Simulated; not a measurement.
# What PBE and MP2 cost for Zr6

Zr6 has 6 atoms, and is taken here with a charge of −1 and with spin multiplicity 4, which need not be its ground state. A run at the MP2/def2-TZVPD level (240 basis functions) needed 24 s, on 4 threads of an AMD EPYC 9R45 (Zen 5), building on an earlier run. Every run below took under a minute.

Neighbour distances: Zr–Zr 2.77 to 4.37 Å. Single points, run with an electronic-structure code. Settings: def2-TZVPD (240 functions); unrestricted; no search from other starts; core potential; started from an earlier run. Each one ran with 4 threads of an AMD EPYC 9R45 (Zen 5).

| Method | Energy (hartree) | Correlation energy (hartree) | Wall time | Notes |
| --- | --- | --- | --- | --- |
| PBE-D4 | −282.29416 | – | 7.5 s |  |
| r²SCAN-D4 | −282.25833 | – | 40 s |  |
| PBE0-D4 | −282.04160 | – | 55 s |  |
| MP2 | −280.59960 | −1.80420 | 24 s | no frozen orbitals |

No ratio to PBE-D4 is drawn for r²SCAN-D4, PBE0-D4 or MP2, because of a start from an earlier run. The highest filled level lies above zero in at least one run, where the extra charge is then held only by the finite basis. ⟨S²⟩ of the unrestricted determinant reaches 10.76, against 3.75 for a pure spin state.

The MP2 run was launched with `dft run in.yaml --threads 4 --pin off --events-out ev --progress --plain --max-ram 4787MiB`.

Times are wall-clock times, each measured once on a host shared with other jobs, which makes it rough. The times of the program are those of a development build of December 2026. Results belong to these settings; their convergence is not shown here.
